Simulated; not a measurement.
# The cost of calculations on C4H9FO

C4H9FO (SMILES CCC(F)OC) has 15 atoms, and is taken here as neutral and with spin multiplicity 1. A run at the CCSD(T)/def2-SVP level (129 basis functions) needed 30 s, on 2 threads of an Arm Neoverse V2.

Neighbour distances: C–F 1.39 Å, C–O 1.38 to 1.41 Å, C–C 1.51 to 1.53 Å, C–H 1.10 to 1.11 Å. Single points, computed with an electronic-structure code. Each one ran with 2 threads of an Arm Neoverse V2.

| Method | Basis | Energy (hartree) | Correlation energy (hartree) | Wall time | Notes |
| --- | --- | --- | --- | --- | --- |
| MP2 | def2-TZVPP (312 functions) | −332.32728 | −1.18131 | 9.3 s | 6 frozen orbitals |
| CCSD(T) | def2-SVP (129 functions) | −331.78263 | −1.02405 | 30 s | 6 frozen orbitals |

No ratio is drawn from the two times, since the runs differ in settings.

Another geometry was used too. Neighbour distances: C–F 1.39 Å, C–O 1.37 to 1.41 Å, C–C 1.52 Å, C–H 1.09 to 1.11 Å. Single point, run with an electronic-structure code. Settings: def2-SVP (129 functions); no search from other starts. r²SCAN-D4 took 2.3 s on 2 threads of an Arm Neoverse V2. Result: energy −332.47459 hartree.

The CCSD(T)/def2-SVP run was launched with `dft run input.yaml --threads 2 --pin off --max-ram 4350MiB --events-out events.jsonl --progress --plain --runs-dir runs`.

Each time is the wall time of a single run on a host shared with other jobs, which makes it rough. The times of the program are those of a development build of December 2026. Unless noted, its times include a search for a lower state from other starts. The results hold for the settings shown, and need not be converged.
